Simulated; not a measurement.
# The cost of calculations on C2H4BFZn

C2H4BFZn (SMILES BC=[CH][Zn][F]) has 9 atoms, and is taken here as neutral and with spin multiplicity 1. A run at the r²SCAN-D4/def2-SVP level (107 basis functions) took 1.9 s, on 2 threads of an Intel Xeon at 2.7 GHz. Every run below took under ten seconds.

Neighbour distances include: Zn–F 1.73 Å, Zn–C 1.98 Å, C–C 1.33 Å, B–C 1.55 Å. Single points, computed with an electronic-structure code. Each run used 2 threads of an Intel Xeon at 2.7 GHz.

| Method | Basis | Energy (hartree) | Wall time | Notes |
| --- | --- | --- | --- | --- |
| r²SCAN-D4 | def2-SVP (107 functions) | −1982.12089 | 1.9 s | no search from other starts |
| HF | STO-3G (42 functions) | −1956.78448 | 2.2 s |  |

No ratio is drawn from the two times, since the runs differ in settings.

The r²SCAN-D4/def2-SVP run was launched with `dft run input.yaml --threads 2 --pin off --max-ram 4350MiB --events-out events.jsonl --progress --plain --runs-dir runs`.

Each time is the wall time of a single run on a host shared with other jobs, which makes it rough. The times of the program are those of a development build of December 2026. Unless noted, its times include a search for a lower state from other starts. Results belong to these settings; their convergence is not shown here.
